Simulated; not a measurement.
How long does CCSDT(Q) take for GaAsH4?

GaAsH4 has 6 atoms, and is taken here with a charge of +1 and with spin multiplicity 2. A run at the CCSDT(Q)/cc-pVTZ level (142 basis functions) finished in 60 s, on one NVIDIA H100 GPU and 2 threads of an AMD EPYC 7R13 (Zen 3). Every run below took under five minutes.

Neighbour distances: Ga–As 2.41 Å, As–H 1.52 Å, Ga–H 1.57 Å. Single points, run with an electronic-structure code. Settings: cc-pVTZ (142 functions); unrestricted.

Method    Energy (hartree)  Correlation energy (hartree)  Wall time  Hardware                                            Notes
PBE       −4162.22481       –                             7.5 s      1 × NVIDIA H100 + 2 threads, AMD EPYC 7R13 (Zen 3)
r²SCAN    −4162.84015       –                             7.0 s      1 × NVIDIA H100 + 2 threads, AMD EPYC 7R13 (Zen 3)
HF        −4159.54531       –                             4.4 s      1 thread, AMD EPYC 7R13 (Zen 3)
B3LYP     −4162.96102       –                             4.2 s      1 × NVIDIA H100 + 2 threads, AMD EPYC 7R13 (Zen 3)
HSE06     −4162.33450       –                             6.5 s      1 × NVIDIA H100 + 2 threads, AMD EPYC 7R13 (Zen 3)
ωB97M-V   −4162.61619       –                             6.5 s      1 × NVIDIA H100 + 2 threads, AMD EPYC 7R13 (Zen 3)
B2PLYP    −4162.02773       –                             3.6 s      1 × NVIDIA H100 + 2 threads, AMD EPYC 7R13 (Zen 3)  28 frozen orbitals
RPA@PBE   −4159.91492       −0.42322                      6.5 s      1 × NVIDIA H100 + 2 threads, AMD EPYC 7R13 (Zen 3)  28 frozen orbitals
CCSD(T)   −4159.78534       −0.23999                      10 s       1 × NVIDIA H100 + 2 threads, AMD EPYC 7R13 (Zen 3)  28 frozen orbitals
CCSDT(Q)  −4159.78689       −0.24153                      60 s       1 × NVIDIA H100 + 2 threads, AMD EPYC 7R13 (Zen 3)  28 frozen orbitals

No ratio to PBE is drawn for the higher levels, because of searches for a lower state. CCSDT(Q) lies 1.55 millihartree below CCSD(T).

Another geometry was used too. Neighbour distances: Ga–As 2.43 Å, As–H 1.68 Å, Ga–H 1.57 Å. Single points, computed with an electronic-structure code. Settings: cc-pVDZ (74 functions). Each one ran with 1 thread of an Intel Xeon Platinum 8259CL (Cascade Lake).

Method  Energy (hartree)  Correlation energy (hartree)  Wall time  Notes
PBE     −4162.02250       –                             22 s       unrestricted
MP2     −4159.49201       −0.16609                      8.0 s      28 frozen orbitals; restricted open-shell

No cost ratio is given, since the runs differ in settings.

The CCSDT(Q)/cc-pVTZ run was launched with:
    dft run in.yaml --threads 2 --pin off --events-out ev --progress --plain --max-ram 24576MiB --backend cuda --devices 0, --max-vram 18GiB

Each time is the wall time of a single run on a shared host, where other jobs can slow it. Other jobs may have used the GPU too. The times of the program are those of a development build of December 2026. Unless noted, its times include a search for a lower state from other starts. Results belong to these settings; their convergence is not shown here.
